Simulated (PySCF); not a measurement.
What PW91 and PBE0 cost for C4H11ClSi2

C4H11ClSi2 has 18 atoms, and is taken here as neutral and with spin multiplicity 1. An NMR calculation at the PBE0/pcSseg-1 level (195 basis functions) needed 60 s in PySCF, on 1 thread of an Arm Neoverse N1. Every run below took under five minutes.

Neighbour distances include: Si–Si 2.76 Å, C–Cl 1.78 Å, Si–C 1.90 to 1.92 Å, Si–H 1.46 to 1.47 Å. NMR calculations, computed with PySCF 2.14.0 (with in-house routines). Settings: density fitting. Hardware for each run: 1 thread of an Arm Neoverse N1.

Method     Basis                     Mean C shielding (ppm)  Mean H shielding (ppm)  HOMO–LUMO gap (eV)  Wall time  Notes
PW91       IGLO-II (259 functions)   172.7                   30.13                   5.59                76 s       also field gradients
BHandHLYP  def2-SVP (165 functions)  188.3                   30.43                   10.07               59 s
PBE0       pcSseg-1 (195 functions)  177.4                   29.96                   7.80                60 s       also field gradients and fields on a grid

No ratio to PW91/IGLO-II is drawn for BHandHLYP/def2-SVP or PBE0/pcSseg-1, since the runs differ in settings.

Times are wall-clock times, each measured once on a shared host, where other jobs can slow it. Results belong to these settings; their convergence is not shown here.
